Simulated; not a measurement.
How long does r²SCAN take for CH10ClPSi3?

CH10ClPSi3 (SMILES [SiH3]C([SiH2]P)[SiH2]Cl) has 16 atoms, and is taken here as neutral and with spin multiplicity 1. A run at the r²SCAN-D4/def2-SVP level (154 basis functions) finished in 2.5 s, on 4 threads of an Arm Neoverse V1.

Neighbour distances include: Si–Cl 2.02 Å, Si–P 2.24 Å, Si–C 1.90 to 1.91 Å, P–H 1.38 Å. Single points, computed with an electronic-structure code. Hardware for each run: 4 threads of an Arm Neoverse V1.

Method     Basis                     Energy (hartree)  Wall time  Notes
r²SCAN-D4  def2-SVP (154 functions)  −1713.49874       2.5 s      no search from other starts
HF         STO-3G (60 functions)     −1691.63490       0.28 s

No ratio is drawn from the two times, since the runs differ in settings.

The r²SCAN-D4/def2-SVP run was launched with:
    dft run input.yaml --threads 4 --pin off --max-ram 7830MiB --events-out events.jsonl --progress --plain --runs-dir runs

Times are wall-clock times, each measured once on a host shared with other jobs, which makes it rough. The times of the program are those of a development build of December 2026. Unless noted, its times include a search for a lower state from other starts. The results hold for the settings shown, and need not be converged.
